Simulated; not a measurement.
# GaBSiH6Se: results and run times by method

GaBSiH6Se (SMILES [SiH3][Se][BH][GaH2]) has 10 atoms, and is taken here as neutral and with spin multiplicity 1. A run at the CCSD(T)/def2-TZVPP level (253 basis functions) needed 4.8 min, on 4 threads of an Arm Neoverse V1. Every run below took under five minutes.

Neighbour distances include: Si–Se 2.28 Å, B–Se 1.92 Å, Ga–B 2.08 Å, Ga–H 1.58 Å. Single points, computed with an electronic-structure code. Each run used 4 threads of an Arm Neoverse V1.

| Method | Basis | Energy (hartree) | Correlation energy (hartree) | HOMO–LUMO gap (eV) | Dipole (D) | Wall time | Notes |
| --- | --- | --- | --- | --- | --- | --- | --- |
| BLYP-D4 | def2-TZVPP (253 functions) | −4644.47263 | – | 3.54 | – | 3.9 s |  |
| revPBE-D4 | def2-TZVPP (253 functions) | −4643.99430 | – | 3.51 | – | 3.5 s |  |
| B97M-V | def2-TZVPP (253 functions) | −4643.51271 | – | 4.01 | – | 14 s |  |
| r²SCAN-D4 | def2-TZVPP (253 functions) | −4644.31278 | – | 3.96 | 1.37 | 8.5 s | also forces |
| HF | def2-TZVPP (253 functions) | −4640.22568 | – | – | 1.01 | 6.0 s | also forces |
| CAM-B3LYP-D4 | def2-TZVPP (253 functions) | −4644.60934 | – | 7.85 | – | 6.5 s |  |
| HSE06-D4 | def2-TZVPP (253 functions) | −4643.67878 | – | 4.68 | – | 6.0 s |  |
| PBE0-D4 | def2-TZVPP (253 functions) | −4643.68599 | – | 5.45 | – | 6.0 s |  |
| B2PLYP | def2-TZVPP (253 functions) | −4643.47807 | – | – | – | 8.5 s | 24 frozen orbitals |
| MP2 | def2-QZVPP (485 functions) | −4641.62826 | −1.30495 | – | – | 41 s | 24 frozen orbitals |
| RPA@PBE | def2-TZVPP (253 functions) | −4641.39101 | −1.24489 | – | – | 6.5 s | 24 frozen orbitals |
| CCSD(T) | def2-TZVPP (253 functions) | −4641.03552 | −0.80979 | – | – | 4.8 min | 24 frozen orbitals |

With matching settings and hardware, B2PLYP/def2-TZVPP took about 2.2 times as long as BLYP-D4/def2-TZVPP, RPA@PBE/def2-TZVPP about 1.7 times and CCSD(T)/def2-TZVPP about 75 times. No ratio to BLYP-D4/def2-TZVPP is drawn for r²SCAN-D4/def2-TZVPP or MP2/def2-QZVPP, since the runs differ in settings.

The CCSD(T)/def2-TZVPP run was launched with `dft run in.yaml --threads 4 --pin off --events-out ev --progress --plain --max-ram 10444MiB`.

Times are wall-clock times, each measured once on a shared host, where other jobs can slow it. The program was a development build of December 2026, and later builds may differ in speed. Unless noted, its times include a search for a lower state from other starts. Results belong to these settings; their convergence is not shown here.
